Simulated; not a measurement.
# Timings for Zn16HSe15: PBE, HSE06 and more

The system is a supercell of composition Zn16HSe15. A run at the HSE06 level (32 atoms, 1×1×1 shifted k mesh) finished in 7.6 min, on 8 threads of an Arm Neoverse V1, building on an earlier run. Every run below took under ten minutes.

Cell: 32 atoms, edges of 9.812 Å, angles of 109.5°, 22.72 Å³ per atom. Single points with forces, computed with an electronic-structure code. Settings: a 1×1×1 shifted k mesh; spin-polarised; total moment held. Each one ran with 8 threads of an Arm Neoverse V1.

| Method | Basis | Gap (eV) | Largest force (eV/Å) | Net moment (μB) | Wall time | Notes |
| --- | --- | --- | --- | --- | --- | --- |
| PBE | PAW (an earlier set), 550 eV | 0.49 | 0.017 | 1.00 | 33 s |  |
| r²SCAN | PAW (an earlier set), 500 eV | 0.90 | 0.146 | 1.00 | 45 s |  |
| HSE06 | PAW (an earlier set), 420 eV | – | 0.172 | – | 7.6 min | started from an earlier run; also populations, field gradients and analysis of states |

No ratio to PBE is drawn for r²SCAN or HSE06, since the runs differ in settings. At one k point in this cell, the results of HSE06 may be off.

The HSE06 run was launched with `dft run input.yaml --threads 8 --pin off --max-ram 19783MiB --backend cpu --events-out ev --progress --plain --runs-dir out`.

Each time is the wall time of a single run on a shared host, where other jobs can slow it. The times of the program are those of a development build of December 2026. With spin, its times can include a search for a lower state. Gaps lie between the cell's highest filled and lowest empty level on the k mesh. The 1×1×1 mesh is coarse, and a denser one would cost more. The results hold for the settings shown, and need not be converged.
